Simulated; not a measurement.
# The cost of calculations on Hg4Se4

Hg4Se4 has 8 atoms, and is taken here as neutral and with spin multiplicity 3, which need not be its ground state. A run at the PBE0-D4/def2-SVP level (256 basis functions) needed 56 s, on 4 threads of an Arm Neoverse V1. Every run below took under a minute.

Neighbour distances: Hg–Hg 3.20 to 3.29 Å, Hg–Se 2.49 to 2.51 Å, Se–Se 2.37 Å. Single points, run with an electronic-structure code. Settings: def2-SVP (256 functions); unrestricted; no search from other starts; core potential. Each run used 4 threads of an Arm Neoverse V1.
- PBE-D4 (started from an earlier run): 27 s; energy −10217.85348 hartree
- r²SCAN-D4 (started from an earlier run): 58 s; energy −10219.38064 hartree
- PBE0-D4: 56 s; energy −10217.98247 hartree

No ratio to PBE-D4 is drawn for r²SCAN-D4 or PBE0-D4, because of different settings or a start from an earlier run.

The PBE0-D4 run was launched with `dft run in.yaml --threads 4 --pin off --events-out ev --progress --plain --max-ram 6963MiB`.

Times are wall-clock times, each measured once on a shared host, where other jobs can slow it. The times of the program are those of a development build of December 2026. Results belong to these settings; their convergence is not shown here.
